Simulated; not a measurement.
# The cost of calculations on AgNH2S

AgNH2S has 5 atoms, and is taken here as neutral and with spin multiplicity 1. A run at the r²SCAN-D4/def2-SVP level (73 basis functions) finished in 5.4 s, on 1 thread of an AMD EPYC (Zen 3). Every run below took under ten seconds.

Neighbour distances include: Ag–S 2.51 Å, Ag–N 2.06 Å, N–S 1.60 Å, Ag–H 1.58 Å. Single points, run with an electronic-structure code. Hardware for each run: 1 thread of an AMD EPYC (Zen 3).

| Method | Basis | Energy (hartree) | Wall time | Notes |
| --- | --- | --- | --- | --- |
| r²SCAN-D4 | def2-SVP (73 functions) | −600.83787 | 5.4 s | no search from other starts; core potential |
| HF | STO-3G (43 functions) | −5594.56354 | 4.2 s |  |

No cost ratio is given, since the runs differ in settings.

The r²SCAN-D4/def2-SVP run was launched with `dft run input.yaml --threads 1 --pin off --max-ram 2610MiB --events-out events.jsonl --progress --plain --runs-dir runs`.

Each time is the wall time of a single run on a host shared with other jobs, which makes it rough. The program was a development build of December 2026, and later builds may differ in speed. Unless noted, its times include a search for a lower state from other starts. The results hold for the settings shown, and need not be converged.
